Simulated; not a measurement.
# La2HfO5: results and run times by method

The system is a crystal of composition La2HfO5. A run at the r²SCAN level (8 atoms, 8×8×8 k mesh) finished in 81 s, on 1 thread of an Intel Xeon at 2.7 GHz. Every run below took under five minutes.

Starting cell: 8 atoms, space group I4mm, edges of 5.624 Å, angles of 120.9°, 120.9° and 88.4°, 15.50 Å³ per atom. Relaxation of cell and atoms, run with an electronic-structure code. Settings: plane waves to 420 eV with PAW; a 3×3×3 k mesh; no spin polarisation. PBE took 90 s on 1 thread of an Intel Xeon at 2.7 GHz. Result: relaxed volume 21.02 Å³/atom, gap 2.90 eV.

Another cell: 8 atoms, space group I4mm, edges of 8.632 Å, angles of 153.3°, 153.3° and 38.1°, 16.19 Å³ per atom. Single point with forces and stress, run with an electronic-structure code. Settings: plane waves to 500 eV with PAW; an 8×8×8 k mesh; no spin polarisation. r²SCAN took 81 s on 1 thread of an Intel Xeon at 2.7 GHz. Result: gap 3.86 eV, pressure −2.3 GPa, largest force 0.298 eV/Å.

The r²SCAN run was launched with `dft run input.yaml --threads 1 --pin off --max-ram 2560MiB --backend cpu --events-out ev --progress --plain --runs-dir out`.

Each time is the wall time of a single run on a host shared with other jobs, which makes it rough. The program was a development build of December 2026, and later builds may differ in speed. Gaps are read on the k mesh, which can miss the band edges. Results belong to these settings; their convergence is not shown here.
